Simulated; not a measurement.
# What PBE and MP2 cost for Ge5O5

Ge5O5 has 10 atoms, and is taken here as neutral and with spin multiplicity 1. A run at the MP2/def2-SVP level (230 basis functions) needed 16 s, on 4 threads of an Arm Neoverse V1, building on an earlier run. Every run below took under a minute.

Neighbour distances: Ge–Ge 2.79 to 2.89 Å, Ge–O 1.75 to 2.17 Å. Single points, computed with an electronic-structure code. Settings: no search from other starts. Each one ran with 4 threads of an Arm Neoverse V1.

| Method | Basis | Energy (hartree) | Correlation energy (hartree) | HOMO–LUMO gap (eV) | Dipole (D) | Wall time | Notes |
| --- | --- | --- | --- | --- | --- | --- | --- |
| PBE-D4 | def2-TZVP (395 functions) | −10759.69864 | – | 2.38 | 2.57 | 16 s | started from an earlier run; also forces |
| revPBE-D4 | def2-TZVP (395 functions) | −10760.73568 | – | 2.40 | – | 12 s | started from an earlier run |
| r²SCAN-D4 | def2-TZVP (395 functions) | −10761.39250 | – | 2.64 | – | 26 s | started from an earlier run |
| HF | def2-TZVP (395 functions) | −10751.58604 | – | 9.35 | – | 37 s | started from an earlier run |
| B3LYP-D4 | 6-31G (180 functions) | −10759.89613 | – | 3.58 | – | 11 s |  |
| PBE0-D4 | def2-TZVP (395 functions) | −10759.91253 | – | 4.06 | – | 53 s | started from an earlier run |
| MP2 | def2-SVP (230 functions) | −10751.75352 | −1.96865 | – | – | 16 s | 50 frozen orbitals; started from an earlier run |

No ratio to PBE-D4/def2-TZVP is drawn for the higher levels, since the runs differ in settings.

The MP2/def2-SVP run was launched with `dft run in.yaml --threads 4 --pin off --events-out ev --progress --plain --max-ram 6963MiB`.

Each time is the wall time of a single run on a host shared with other jobs, which makes it rough. The program was a development build of December 2026, and later builds may differ in speed. The results hold for the settings shown, and need not be converged.
